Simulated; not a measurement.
# What PBE and RPA@PBE cost for C3

C3 (SMILES [C]=C=[C]) has 3 atoms, and is taken here as neutral and with spin multiplicity 1. A run at the RPA@PBE/def2-TZVP level (93 basis functions) needed 0.50 s, on 4 threads of an Arm Neoverse V2, building on an earlier run. Every run below took under five minutes.

Neighbour distances at the start: C–C 1.29 Å. Geometry optimisations, computed with an electronic-structure code.

| Method | Basis | Energy (hartree) | Correlation energy (hartree) | Wall time | Hardware | Notes |
| --- | --- | --- | --- | --- | --- | --- |
| PBE-D4 | def2-TZVPP (93 functions) | −113.93759 | – | 5.7 s | 2 threads, AMD EPYC 7R43 (Zen 3) |  |
| r²SCAN-D4 | def2-TZVPP (93 functions) | −114.00844 | – | 7.2 s | 2 threads, AMD EPYC 7R43 (Zen 3) |  |
| B3LYP-D4 | def2-TZVPP (93 functions) | −114.09143 | – | 3.0 s | 2 threads, AMD EPYC 7R43 (Zen 3) |  |
| B2PLYP | def2-TZVPP (93 functions) | −113.99286 | – | 15 s | 2 threads, AMD EPYC 7R43 (Zen 3) | 3 frozen orbitals |
| MP2 | def2-TZVPP (93 functions) | −113.79047 | −0.39865 | 5.9 s | 1 thread, Intel Xeon Platinum 8488C (Sapphire Rapids) | 3 frozen orbitals |
| CCSD(T) | cc-pV(T+d)Z | −113.83297 | −0.44514 | 2.0 min | 2 threads, Intel Xeon at 2.5 GHz (Skylake/Cascade Lake) | 3 frozen orbitals |

No ratio to PBE-D4/def2-TZVPP is drawn for the higher levels, because of different hardware or settings or possibly different numbers of steps.

Neighbour distances: C–C 1.29 Å. Single points, computed with an electronic-structure code. Settings: def2-TZVP (93 functions); no search from other starts; started from an earlier run. Each one ran with 4 threads of an Arm Neoverse V2.

| Method | Energy (hartree) | Correlation energy (hartree) | HOMO–LUMO gap (eV) | Wall time | Notes |
| --- | --- | --- | --- | --- | --- |
| PBE-D4 | −113.93741 | – | 2.38 | 0.30 s |  |
| HF | −113.39263 | – | 12.27 | 0.20 s |  |
| RPA@PBE | −114.02688 | −0.66597 | – | 0.50 s | 3 frozen orbitals |

No ratio to PBE-D4 is drawn for RPA@PBE, because of a start from an earlier run.

The RPA@PBE/def2-TZVP run was launched with `dft run in.yaml --threads 4 --pin off --events-out ev --progress --plain --max-ram 3916MiB`.

Each time is the wall time of a single run on a host shared with other jobs, which makes it rough. The program was a development build of December 2026, and later builds may differ in speed. Unless noted, its times include a search for a lower state from other starts. The results hold for the settings shown, and need not be converged.
